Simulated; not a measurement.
# How long does r²SCAN take for ReGe2S4?

The system is a crystal of composition ReGe2S4. A run at the r²SCAN level (7 atoms, 12×12×2 k mesh) needed 63 s, on 1 thread of an Intel Xeon 6975P-C (Granite Rapids). Every run below took under five minutes.

Cell: 7 atoms, space group P-3m1, edges of 3.411, 3.411 and 18.568 Å, angles of 90°, 90° and 120°, 26.73 Å³ per atom. Single points with forces, stress and populations, run with an electronic-structure code. Settings: spin-polarised. Hardware for each run: 1 thread of an Intel Xeon 6975P-C (Granite Rapids).

| Method | Basis | k mesh | Gap (eV) | Pressure (GPa) | Largest force (eV/Å) | Net moment (μB) | Wall time |
| --- | --- | --- | --- | --- | --- | --- | --- |
| PBE | PAW, 420 eV | 6×6×2 | none | 0.1 | 0.013 | 0.82 | 13 s |
| r²SCAN | PAW, 500 eV | 12×12×2 | none | −1.3 | 0.338 | 0.89 | 63 s |

No ratio is drawn from the two times, since the runs differ in settings.

The r²SCAN run was launched with `dft run input.yaml --threads 1 --pin off --max-ram 2560MiB --backend cpu --events-out ev --progress --plain --runs-dir out`.

Times are wall-clock times, each measured once on a host shared with other jobs, which makes it rough. The times of the program are those of a development build of December 2026. With spin, its times can include a search for a lower state. Some runs may not have reached the lowest state. Results belong to these settings; their convergence is not shown here.
